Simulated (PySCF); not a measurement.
# C4H5BCl2: results and run times by method

C4H5BCl2 (SMILES CC1=C(B(Cl)Cl)C1) has 12 atoms, and is taken here as neutral and with spin multiplicity 1. A TDDFT calculation at the B3LYP/def2-SVPD level (194 basis functions) took 35 s in PySCF, on 1 thread of an Arm Neoverse V1. Every run below took under a minute.

Neighbour distances: B–Cl 1.73 Å, C–C 1.32 to 1.52 Å, B–C 1.50 Å, C–H 1.08 to 1.09 Å. TDDFT calculation with polarisability and fields on a grid, run with PySCF 2.14.0 (with in-house routines). Settings: def2-SVPD (194 functions); density fitting. B3LYP (8 singlets and 3 triplets) took 35 s on 1 thread of an Arm Neoverse V1. Result: lowest singlet excitation 4.54 eV, HOMO–LUMO gap 4.91 eV.

The geometry is the same as above. NMR calculation with field gradients and fields on a grid, computed with PySCF 2.14.0 (with in-house routines). Settings: pcSseg-1 (158 functions); density fitting. PBE0 took 25 s on 1 thread of an Arm Neoverse V1. Result: mean C shielding 107.4 ppm, mean H shielding 29.61 ppm, HOMO–LUMO gap 5.32 eV.

Each time is the wall time of a single run on a shared host, where other jobs can slow it. Results belong to these settings; their convergence is not shown here.
